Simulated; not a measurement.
# How long does CCSDT(Q) take for CHAlO?

CHAlO has 4 atoms, and is taken here as neutral and with spin multiplicity 3, which need not be its ground state. A run at the CCSDT(Q)/cc-pVTZ level (108 basis functions) took 2.0 min, on one NVIDIA H100 GPU and 2 threads of an AMD EPYC 7R13 (Zen 3). Every run below took under five minutes.

Neighbour distances: Al–O 1.60 Å, Al–C 1.86 Å, C–H 1.08 Å. Single points, computed with an electronic-structure code.

| Method | Basis | Energy (hartree) | Correlation energy (hartree) | Dipole (D) | Wall time | Hardware | Notes |
| --- | --- | --- | --- | --- | --- | --- | --- |
| PBE | cc-pVTZ (108 functions) | −356.01062 | – | – | 13 s | 1 × NVIDIA H100 + 2 threads, AMD EPYC 7R13 (Zen 3) | unrestricted |
| B97M-V | cc-pVTZ (108 functions) | −356.19192 | – | – | 16 s | 1 × NVIDIA H100 + 2 threads, AMD EPYC 7R13 (Zen 3) | unrestricted |
| r²SCAN | cc-pVTZ (108 functions) | −356.19420 | – | 4.98 | 9.5 s | 1 × NVIDIA H100 + 2 threads, AMD EPYC 7R13 (Zen 3) | unrestricted; also forces |
| HF | cc-pVTZ (108 functions) | −355.17355 | – | – | 4.4 s | 1 thread, AMD EPYC 7R13 (Zen 3) | unrestricted |
| B3LYP | cc-pVTZ (108 functions) | −356.29646 | – | – | 9.5 s | 1 × NVIDIA H100 + 2 threads, AMD EPYC 7R13 (Zen 3) | unrestricted |
| PBE0 | cc-pVTZ (108 functions) | −356.02723 | – | 5.33 | 11 s | 1 × NVIDIA H100 + 2 threads, AMD EPYC 7R13 (Zen 3) | unrestricted; also forces |
| ωB97M-V | cc-pVTZ (108 functions) | −356.22127 | – | 5.54 | 16 s | 1 × NVIDIA H100 + 2 threads, AMD EPYC 7R13 (Zen 3) | unrestricted; also forces |
| B2PLYP | cc-pVTZ (108 functions) | −356.08271 | – | – | 13 s | 1 × NVIDIA H100 + 2 threads, AMD EPYC 7R13 (Zen 3) | 7 frozen orbitals; unrestricted |
| MP2 | 6-31G* (51 functions) | −355.42965 | −0.33655 | – | 7.0 s | 1 thread, AMD EPYC | 7 frozen orbitals; restricted open-shell; also forces |
| RPA@PBE | cc-pVTZ (108 functions) | −355.82969 | −0.70347 | – | 14 s | 1 × NVIDIA H100 + 2 threads, AMD EPYC 7R13 (Zen 3) | 7 frozen orbitals; unrestricted |
| FIC-NEVPT4(SD)(4,6) | STO-3G (20 functions) | −350.81499 | – | – | 4.1 s | 1 thread, AMD EPYC | restricted open-shell |
| CCSD(T) | cc-pVTZ (108 functions) | −355.62730 | −0.45375 | – | 52 s | 1 × NVIDIA H100 + 2 threads, AMD EPYC 7R13 (Zen 3) | 7 frozen orbitals; unrestricted; also forces |
| CCSD(T) | def2-QZVPP (214 functions) | −355.67184 | −0.48108 | – | 73 s | 4 threads, Arm Neoverse V2 | 7 frozen orbitals; unrestricted |
| CCSDT(Q) | cc-pVTZ (108 functions) | −355.63038 | −0.45682 | – | 2.0 min | 1 × NVIDIA H100 + 2 threads, AMD EPYC 7R13 (Zen 3) | 7 frozen orbitals; unrestricted |

No ratio to PBE/cc-pVTZ is drawn for the higher levels, because of different hardware or settings or searches for a lower state. CCSDT(Q)/cc-pVTZ lies 3.08 millihartree below CCSD(T)/cc-pVTZ.

The CCSDT(Q)/cc-pVTZ run was launched with `dft run in.yaml --threads 2 --pin off --events-out ev --progress --plain --max-ram 24576MiB --backend cuda --devices 0, --max-vram 18GiB`.

Times are wall-clock times, each measured once on a host shared with other jobs, which makes it rough. Other jobs may have used the GPU too. The times of the program are those of a development build of December 2026. Unless noted, its times include a search for a lower state from other starts. Results belong to these settings; their convergence is not shown here.
